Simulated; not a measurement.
# How long does CCSD(T) take for AlSiH4O4Cl3?

AlSiH4O4Cl3 has 13 atoms, and is taken here as neutral and with spin multiplicity 1. A run at the CCSD(T)/def2-TZVP level (304 basis functions) finished in 3.2 min, on 8 threads of an Intel Xeon 6975P-C (Granite Rapids). Every run below took under five minutes.

Neighbour distances include: Al–Cl 2.09 to 2.44 Å, Si–O 1.64 to 1.65 Å, Al–O 1.74 Å, Cl–H 1.36 Å. The geometry comes from a search for a transition state. Single points, computed with an electronic-structure code.

| Method | Basis | Energy (hartree) | Dipole (D) | Wall time | Hardware | Notes |
| --- | --- | --- | --- | --- | --- | --- |
| LDA | def2-TZVPP | −2207.67955 | 1.97 | 2.0 s | 8 threads, Intel Xeon Platinum 8488C (Sapphire Rapids) | also forces |
| PBE-D4 | def2-TZVPP | −2215.32213 | 1.96 | 2.7 s | 8 threads, Intel Xeon Platinum 8488C (Sapphire Rapids) | also forces |
| B97M-V | def2-TZVPP | −2215.89919 | 2.01 | 7.7 s | 8 threads, Intel Xeon Platinum 8488C (Sapphire Rapids) | also forces |
| r²SCAN-D4 | def2-TZVPP | −2216.20667 | 2.04 | 4.6 s | 8 threads, Intel Xeon Platinum 8488C (Sapphire Rapids) | also forces |
| B3LYP-D4 | def2-TZVPP | −2216.58566 | 1.97 | 7.0 s | 8 threads, Intel Xeon Platinum 8488C (Sapphire Rapids) | also forces |
| PBE0-D4 | def2-TZVPP | −2215.48199 | 2.00 | 6.8 s | 8 threads, Intel Xeon Platinum 8488C (Sapphire Rapids) | also forces |
| ωB97M-V | def2-TZVPP | −2216.30679 | 1.99 | 13 s | 8 threads, Intel Xeon Platinum 8488C (Sapphire Rapids) | also forces |
| PBE-QIDH | def2-TZVPP | −2215.02043 | – | 7.7 s | 8 threads, Intel Xeon Platinum 8488C (Sapphire Rapids) |  |
| MP2 | def2-TZVPP | −2213.51482 | – | 6.0 s | 8 threads, Intel Xeon Platinum 8488C (Sapphire Rapids) |  |
| CCSD(T) | def2-SVP (137 functions) | −2212.11184 | – | 17 s | 8 threads, Intel Xeon Platinum 8488C (Sapphire Rapids) |  |
| CCSD(T) | def2-TZVP (304 functions) | −2213.60764 | – | 3.2 min | 8 threads, Intel Xeon 6975P-C (Granite Rapids) |  |

At the same numerical settings on the same kind of machine, r²SCAN-D4/def2-TZVPP took about 1.7 times as long as PBE-D4/def2-TZVPP, and ωB97M-V/def2-TZVPP about 4.7 times. No ratio to PBE-D4/def2-TZVPP is drawn for some of the others, since the runs differ in hardware or settings.

The CCSD(T)/def2-TZVP run was launched with `dft run input.yaml --threads 8 --pin off --max-ram 24576MiB --backend cpu --events-out ev --progress --plain --runs-dir out`.

Times are wall-clock times, each measured once on a shared host, where other jobs can slow it. The program was a development build of December 2026, and later builds may differ in speed. Unless noted, its times include a search for a lower state from other starts. The results hold for the settings shown, and need not be converged.
